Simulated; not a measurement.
# Timings for Zn2IF3: PBE and r²SCAN

The system is a crystal of composition Zn2IF3. A run at the r²SCAN level (6 atoms, 6×8×4 k mesh) finished in 41 s, on 1 thread of an Intel Xeon 6975P-C (Granite Rapids). Every run below took under five minutes.

Starting cell: 6 atoms, space group Pm, edges of 4.406, 3.929 and 7.049 Å, angles of 90°, 103.8° and 90°, 19.75 Å³ per atom. Relaxation of cell and atoms, computed with an electronic-structure code. Settings: plane waves to 420 eV with PAW; a 4×4×4 k mesh; no spin polarisation. PBE took 2.6 min on 1 thread of an Intel Xeon 6975P-C (Granite Rapids). Result: relaxed volume 25.08 Å³/atom, gap 2.21 eV.

Another cell: 6 atoms, space group Pm, edges of 6.168, 3.815 and 6.721 Å, angles of 90°, 95.6° and 90°, 26.23 Å³ per atom. Single point with forces and stress, run with an electronic-structure code. Settings: plane waves to 500 eV with PAW; a 6×8×4 k mesh; no spin polarisation. r²SCAN took 41 s on 1 thread of an Intel Xeon 6975P-C (Granite Rapids). Result: gap 2.77 eV, pressure −1.9 GPa, largest force 0.339 eV/Å.

The r²SCAN run was launched with `dft run input.yaml --threads 1 --pin off --max-ram 2560MiB --backend cpu --events-out ev --progress --plain --runs-dir out`.

Each time is the wall time of a single run on a shared host, where other jobs can slow it. The times of the program are those of a development build of December 2026. Gaps are read on the k mesh, which can miss the band edges. Results belong to these settings; their convergence is not shown here.
